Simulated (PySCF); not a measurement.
# The cost of calculations on EuF2

EuF2 has 3 atoms, and is taken here with a charge of +1 and with spin multiplicity 1. A run at the CAM-B3LYP level (61 basis functions) finished in 1.9 s in PySCF, on 2 threads of an Arm Neoverse V1, building on an earlier run. Every run below took under ten seconds.

Neighbour distances: Eu–F 1.96 Å. Single points with forces, run with PySCF 2.14.0. Settings: Eu lcecp-1-SVP with ECP52, F def2-SVP (61 functions); density fitting; 6 f electrons in the core, outside the multiplicity; started from an earlier run. Each run used 2 threads of an Arm Neoverse V1.

| Method | Energy (hartree) | HOMO–LUMO gap (eV) | Wall time |
| --- | --- | --- | --- |
| revPBE | −234.72304 | 5.52 | 1.7 s |
| CAM-B3LYP | −234.66259 | 10.28 | 1.9 s |

No cost ratio is given, because of a start from an earlier run.

The CAM-B3LYP run was launched with `OMP_NUM_THREADS=2 python run.py`.

Each time is the wall time of a single run on a shared host, where other jobs can slow it. The results hold for the settings shown, and need not be converged.
